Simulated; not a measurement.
# Timings for BSnNH2Br: r²SCAN, CCSD(T) and more

BSnNH2Br (SMILES B1[NH][Sn]<-[Br]1) has 6 atoms, and is taken here as neutral and with spin multiplicity 2. A run at the CCSD(T)/def2-SVP level (96 basis functions) finished in 20 s, on 2 threads of an Intel Xeon 6975P-C (Granite Rapids). Every run below took under a minute.

Neighbour distances include: Sn–Br 2.93 Å, Sn–N 2.18 Å, B–Br 2.02 Å, B–N 1.36 Å. Single points, run with an electronic-structure code. Settings: unrestricted; core potential. Hardware for each run: 2 threads of an Intel Xeon 6975P-C (Granite Rapids).
- PBE0 (def2-TZVPD, 205 functions; also forces): 9.9 s; energy −2868.97552 hartree, dipole 1.54 D
- MP2 (def2-TZVPP, 188 functions; 15 frozen orbitals): 12 s; energy −2867.05557 hartree, correlation energy −0.87459 hartree
- CCSD(T) (def2-SVP, 96 functions; 15 frozen orbitals): 20 s; energy −2866.37104 hartree, correlation energy −0.60383 hartree

No ratio to PBE0/def2-TZVPD is drawn for MP2/def2-TZVPP or CCSD(T)/def2-SVP, since the runs differ in settings.

Another geometry was used too. Neighbour distances include: Sn–Br 2.81 Å, Sn–N 2.19 Å, B–Br 1.98 Å, B–N 1.36 Å. Single point, computed with an electronic-structure code. Settings: def2-SVP (96 functions); unrestricted; no search from other starts; core potential. r²SCAN-D4 took 2.0 s on 2 threads of an Intel Xeon 6975P-C (Granite Rapids). Result: energy −2868.98088 hartree.

The CCSD(T)/def2-SVP run was launched with `dft run input.yaml --threads 2 --pin off --max-ram 4350MiB --events-out events.jsonl --progress --plain --runs-dir runs`.

Times are wall-clock times, each measured once on a shared host, where other jobs can slow it. The program was a development build of December 2026, and later builds may differ in speed. Unless noted, its times include a search for a lower state from other starts. Results belong to these settings; their convergence is not shown here.
